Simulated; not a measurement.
# C3H10GeS at 3 levels of theory: results, times and hardware

C3H10GeS (SMILES C[CH]([GeH3])CS) has 15 atoms, and is taken here as neutral and with spin multiplicity 1. A run at the CCSD(T)/def2-SVP level (142 basis functions) took 14 s, on 2 threads of an Intel Xeon 6975P-C (Granite Rapids). Every run below took under a minute.

Neighbour distances include: Ge–C 1.99 Å, C–S 1.85 Å, C–C 1.53 Å, Ge–H 1.55 Å. Single points, computed with an electronic-structure code. Each one ran with 2 threads of an Intel Xeon 6975P-C (Granite Rapids).

| Method | Basis | Energy (hartree) | Correlation energy (hartree) | Wall time | Notes |
| --- | --- | --- | --- | --- | --- |
| MP2 | def2-TZVPP (323 functions) | −2593.34197 | −0.97860 | 9.9 s | 17 frozen orbitals |
| CCSD(T) | def2-SVP (142 functions) | −2592.73369 | −0.90049 | 14 s | 17 frozen orbitals |

No ratio is drawn from the two times, since the runs differ in settings.

Another geometry was used too. Neighbour distances include: Ge–C 2.00 Å, C–S 1.82 Å, C–C 1.52 Å, Ge–H 1.49 to 1.50 Å. Single point, computed with an electronic-structure code. Settings: def2-SVP (142 functions); no search from other starts. r²SCAN-D4 took 1.7 s on 2 threads of an Intel Xeon 6975P-C (Granite Rapids). Result: energy −2594.93494 hartree, HOMO–LUMO gap 6.03 eV.

The CCSD(T)/def2-SVP run was launched with `dft run input.yaml --threads 2 --pin off --max-ram 5220MiB --events-out events.jsonl --progress --plain --runs-dir runs`.

Times are wall-clock times, each measured once on a host shared with other jobs, which makes it rough. The program was a development build of December 2026, and later builds may differ in speed. Unless noted, its times include a search for a lower state from other starts. Results belong to these settings; their convergence is not shown here.
